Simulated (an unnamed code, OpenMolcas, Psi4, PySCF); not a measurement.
# What PBE and CCSD(T) cost for BBr2F

BBr2F has 4 atoms, and is taken here with a charge of +1 and with spin multiplicity 2. A run at the CCSD(T)/def2-TZVPP level (158 basis functions) needed 65 s in the unnamed code, on 4 threads of an Intel Xeon 6975P-C (Granite Rapids).

Neighbour distances: B–Br 1.90 Å, B–F 1.31 Å. Single points, run with the unnamed code. Settings: unrestricted.

| Method | Basis | Energy (hartree) | Correlation energy (hartree) | Wall time | Hardware | Notes |
| --- | --- | --- | --- | --- | --- | --- |
| PBE | cc-pVDZ (82 functions) | −5271.79477 | – | 8.4 s | 1 thread, AMD EPYC 9R45 (Zen 5) |  |
| revPBE | cc-pVDZ (82 functions) | −5272.21735 | – | 8.1 s | 1 thread, AMD EPYC 9R45 (Zen 5) |  |
| r²SCAN | cc-pVDZ (82 functions) | −5272.60437 | – | 27 s | 1 thread, AMD EPYC 9R45 (Zen 5) |  |
| HF | cc-pVDZ (82 functions) | −5268.64019 | – | 11 s | 1 thread, AMD EPYC 9R45 (Zen 5) |  |
| B3LYP | cc-pVDZ (82 functions) | −5272.74318 | – | 12 s | 1 thread, AMD EPYC 9R45 (Zen 5) |  |
| HSE06 | cc-pVDZ (82 functions) | −5271.96663 | – | 14 s | 1 thread, AMD EPYC 9R45 (Zen 5) |  |
| ωB97M-V | cc-pVDZ (82 functions) | −5272.36108 | – | 1.9 min | 1 thread, AMD EPYC 9R45 (Zen 5) |  |
| PBE-QIDH | cc-pVDZ (82 functions) | −5271.18195 | – | 25 s | 1 thread, AMD EPYC 9R45 (Zen 5) | 20 frozen orbitals |
| MP2 | cc-pVDZ (82 functions) | −5269.14264 | −0.50245 | 9.3 s | 1 thread, AMD EPYC 9R45 (Zen 5) | 20 frozen orbitals |
| RPA@PBE | cc-pVDZ (82 functions) | −5269.40072 | −0.81771 | 15 s | 1 thread, AMD EPYC 9R45 (Zen 5) | 20 frozen orbitals |
| CCSD(T) | cc-pVDZ (82 functions) | −5269.18790 | −0.54772 | 48 s | 1 thread, AMD EPYC 9R45 (Zen 5) | 20 frozen orbitals |
| CCSD(T) | def2-TZVPP (158 functions) | −5269.66452 | −0.91035 | 65 s | 4 threads, Intel Xeon 6975P-C (Granite Rapids) | 20 frozen orbitals |

No ratio to PBE/cc-pVDZ is drawn for the higher levels, because of different hardware or settings or searches for a lower state. MP2/cc-pVDZ gives 92 % of the correlation energy of CCSD(T)/cc-pVDZ. The T1 diagnostic reaches 0.049, so coupled cluster is less dependable here than usual.

The geometry is the same as above. Single points, computed with Psi4 1.11. Settings: cc-pVDZ (82 functions); unrestricted.

| Method | Energy (hartree) | Correlation energy (hartree) | Notes |
| --- | --- | --- | --- |
| PBE | −5271.79477 | – | also forces |
| r²SCAN | −5272.60472 | – | also forces |
| HF | −5268.63391 | – |  |
| HSE06 | −5271.93795 | – |  |
| B2PLYP | −5271.73040 | – | 20 frozen orbitals; density fitting for correlation |
| MP2 | −5269.15056 | −0.51664 | 20 frozen orbitals |
| MP3 | −5269.16561 | −0.53169 | 20 frozen orbitals |
| CCSD | −5269.17231 | −0.53839 | 20 frozen orbitals |

MP2 gives 96 % of the correlation energy of CCSD.

The geometry is the same as above. Single points, run with PySCF 2.14.0. Settings: cc-pVDZ (82 functions); unrestricted.

| Method | Energy (hartree) | Correlation energy (hartree) | Notes |
| --- | --- | --- | --- |
| PBE | −5271.79477 | – |  |
| r²SCAN | −5272.60438 | – |  |
| B3LYP | −5272.74318 | – |  |
| B2PLYP | −5271.73036 | – | 20 frozen orbitals |
| CCSD(T) | −5269.18888 | −0.55497 | 20 frozen orbitals |

The geometry is the same as above. Single points, computed with OpenMolcas 26.06. Settings: cc-pVDZ (82 functions). Each run used 1 thread of an Arm Neoverse V2.

| Method | Energy (hartree) | Notes |
| --- | --- | --- |
| PBE | −5271.79477 | unrestricted |
| r²SCAN | −5272.60451 | unrestricted |
| HF | −5268.63391 | unrestricted |
| PBE0 | −5271.96209 | unrestricted |
| CCSD(T) | −5269.18894 | 20 frozen orbitals; restricted open-shell |

The CCSD(T)/def2-TZVPP run was launched with `dft run in.yaml --threads 4 --pin off --events-out ev --progress --plain --max-ram 10444MiB`.

Times are wall-clock times, each measured once on a shared host, where other jobs can slow it. The times of the unnamed code are those of a development build of December 2026. Unless noted, its times include a search for a lower state from other starts. Results belong to these settings; their convergence is not shown here.
